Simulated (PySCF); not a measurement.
# The cost of calculations on C6H4F2O2

C6H4F2O2 (SMILES O=c1cc(C(F)F)cco1) has 14 atoms, and is taken here as neutral and with spin multiplicity 1. An NMR calculation at the PBE0/pcSseg-1 level (190 basis functions) took 36 s in PySCF, on 1 thread of an Intel Xeon Platinum 8488C (Sapphire Rapids).

Neighbour distances: C–F 1.35 to 1.36 Å, C–O 1.20 to 1.39 Å, C–C 1.35 to 1.51 Å, C–H 1.08 to 1.10 Å. NMR calculations, computed with PySCF 2.14.0 (with in-house routines). Settings: density fitting. Each one ran with 1 thread of an Intel Xeon Platinum 8488C (Sapphire Rapids).

| Method | Basis | Mean C shielding (ppm) | Mean H shielding (ppm) | HOMO–LUMO gap (eV) | Wall time | Notes |
| --- | --- | --- | --- | --- | --- | --- |
| revPBE | def2-SVP (160 functions) | 64.4 | 25.29 | 3.32 | 30 s |  |
| PBE0 | pcSseg-1 (190 functions) | 49.4 | 24.89 | 5.18 | 36 s | also field gradients and fields on a grid |

No cost ratio is given, since the runs differ in settings.

Each time is the wall time of a single run on a host shared with other jobs, which makes it rough. Results belong to these settings; their convergence is not shown here.
